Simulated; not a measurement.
# What PBE and MP2 cost for C10H15F3Hf

C10H15F3Hf has 29 atoms, and is taken here as neutral and with spin multiplicity 1. A run at the MP2/def2-SVP level (289 basis functions) took 17 s, on 4 threads of an Arm Neoverse V1, building on an earlier run. Every run below took under a minute.

Neighbour distances: Hf–F 1.93 to 1.94 Å, Hf–C 2.49 to 2.50 Å, C–C 1.43 to 1.50 Å, C–H 1.10 Å. Single points, run with an electronic-structure code. Settings: no search from other starts; core potential; started from an earlier run. Each one ran with 4 threads of an Arm Neoverse V1.
- PBE-D4 (def2-SVP, 289 functions): 10 s; energy −736.69656 hartree, HOMO–LUMO gap 4.62 eV
- r²SCAN-D4 (def2-TZVP, 533 functions): 33 s; energy −737.92652 hartree, HOMO–LUMO gap 4.95 eV
- PBE0-D4 (def2-SVP, 289 functions): 17 s; energy −736.71989 hartree, HOMO–LUMO gap 6.57 eV
- MP2 (def2-SVP, 289 functions; 13 frozen orbitals): 17 s; energy −735.18826 hartree, correlation energy −2.20272 hartree

No ratio to PBE-D4/def2-SVP is drawn for r²SCAN-D4/def2-TZVP, PBE0-D4/def2-SVP or MP2/def2-SVP, because of different settings or a start from an earlier run.

The MP2/def2-SVP run was launched with `dft run in.yaml --threads 4 --pin off --events-out ev --progress --plain --max-ram 6963MiB`.

Each time is the wall time of a single run on a host shared with other jobs, which makes it rough. The program was a development build of December 2026, and later builds may differ in speed. Results belong to these settings; their convergence is not shown here.
